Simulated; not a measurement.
# HgI2: results and run times by method

The system is a crystal of composition HgI2. A run at the HSE06 level (6 atoms, 2×2×4 k mesh) needed 79 s, on 4 threads of an Arm Neoverse N1. Every run below took under five minutes.

Cell: 6 atoms, space group P4_2/mnm, edges of 7.640, 7.640 and 4.247 Å, angles of 90°, 41.31 Å³ per atom. Single points with forces and stress, computed with an electronic-structure code. Settings: no spin polarisation.
- PBE (plane waves to 420 eV with PAW; 4×4×6 mesh; also bands on a path): 15 s on 2 threads of an Arm Neoverse V1; gap 0.75 eV, pressure 0.8 GPa, largest force 0.065 eV/Å
- r²SCAN (plane waves to 500 eV with PAW; 2×2×4 mesh): 11 s on 4 threads of an Arm Neoverse N1; gap 0.99 eV, pressure 0.0 GPa, largest force 0.011 eV/Å
- HSE06 (plane waves to 420 eV with PAW; 2×2×4 mesh): 79 s on 4 threads of an Arm Neoverse N1; gap 1.37 eV, pressure −0.1 GPa, largest force 0.120 eV/Å

No ratio to PBE is drawn for r²SCAN or HSE06, since the runs differ in hardware and settings.

Starting cell: 6 atoms, space group P4_2/mnm, edges of 7.381, 7.381 and 4.238 Å, angles of 90°, 38.48 Å³ per atom. Relaxation of cell and atoms, run with an electronic-structure code. Settings: plane waves to 500 eV with PAW; a 4×4×6 k mesh; no spin polarisation. r²SCAN+rVV10 took 86 s on 2 threads of an Arm Neoverse V2. Result: relaxed volume 38.97 Å³/atom, gap 0.88 eV.

The HSE06 run was launched with `dft run input.yaml --threads 4 --pin off --max-ram 4608MiB --backend cpu --events-out ev --progress --plain --runs-dir out`.

Each time is the wall time of a single run on a host shared with other jobs, which makes it rough. The times of the program are those of a development build of December 2026. Gaps are read on the k mesh, which can miss the band edges. The results hold for the settings shown, and need not be converged.
